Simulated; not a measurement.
# CH3BO2S: results and run times by method

CH3BO2S has 8 atoms, and is taken here as neutral and with spin multiplicity 1. A run at the CCSD(T)/def2-TZVPP level (208 basis functions) needed 1.9 min, on 2 threads of an Arm Neoverse V1. Every run below took under five minutes.

Neighbour distances include: C–S 1.79 Å, C–O 1.42 to 1.43 Å, B–O 1.38 to 1.39 Å, B–C 1.88 Å. Single points, computed with an electronic-structure code. Each one ran with 2 threads of an Arm Neoverse V1.

| Method | Basis | Energy (hartree) | Correlation energy (hartree) | HOMO–LUMO gap (eV) | Dipole (D) | Wall time | Notes |
| --- | --- | --- | --- | --- | --- | --- | --- |
| LDA | def2-TZVPP (208 functions) | −610.47978 | – | 5.24 | – | 1.6 s |  |
| revPBE-D4 | def2-TZVPP (208 functions) | −613.43120 | – | 5.34 | – | 2.6 s |  |
| B97M-V | def2-TZVPP (208 functions) | −613.41478 | – | 5.90 | – | 14 s |  |
| r²SCAN-D4 | def2-TZVPP (208 functions) | −613.41272 | – | 5.89 | 1.38 | 7.0 s | also forces |
| HSE06-D4 | def2-TZVPP (208 functions) | −613.15870 | – | 6.78 | – | 4.3 s |  |
| PBE0-D4 | def2-TZVPP (208 functions) | −613.17664 | – | 7.57 | – | 3.7 s |  |
| ωB97X-V | def2-TZVPP (208 functions) | −613.42448 | – | 12.13 | – | 11 s |  |
| B2PLYP | def2-TZVPP (208 functions) | −613.26952 | – | – | – | 7.0 s | 9 frozen orbitals |
| MP2 | def2-QZVPP (388 functions) | −612.69496 | −0.96617 | – | – | 24 s | 9 frozen orbitals |
| RPA@PBE | def2-TZVPP (208 functions) | −613.06810 | −1.42271 | – | – | 6.5 s | 9 frozen orbitals |
| CCSD(T) | def2-TZVPP (208 functions) | −612.67125 | −0.96376 | – | – | 1.9 min | 9 frozen orbitals |

At the same numerical settings on the same kind of machine, B2PLYP/def2-TZVPP took about 4.5 times as long as LDA/def2-TZVPP, RPA@PBE/def2-TZVPP about 4.2 times and CCSD(T)/def2-TZVPP about 72 times. No ratio to LDA/def2-TZVPP is drawn for r²SCAN-D4/def2-TZVPP or MP2/def2-QZVPP, since the runs differ in settings.

The CCSD(T)/def2-TZVPP run was launched with `dft run in.yaml --threads 2 --pin off --events-out ev --progress --plain --max-ram 4352MiB`.

Times are wall-clock times, each measured once on a host shared with other jobs, which makes it rough. The times of the program are those of a development build of December 2026. Unless noted, its times include a search for a lower state from other starts. Results belong to these settings; their convergence is not shown here.
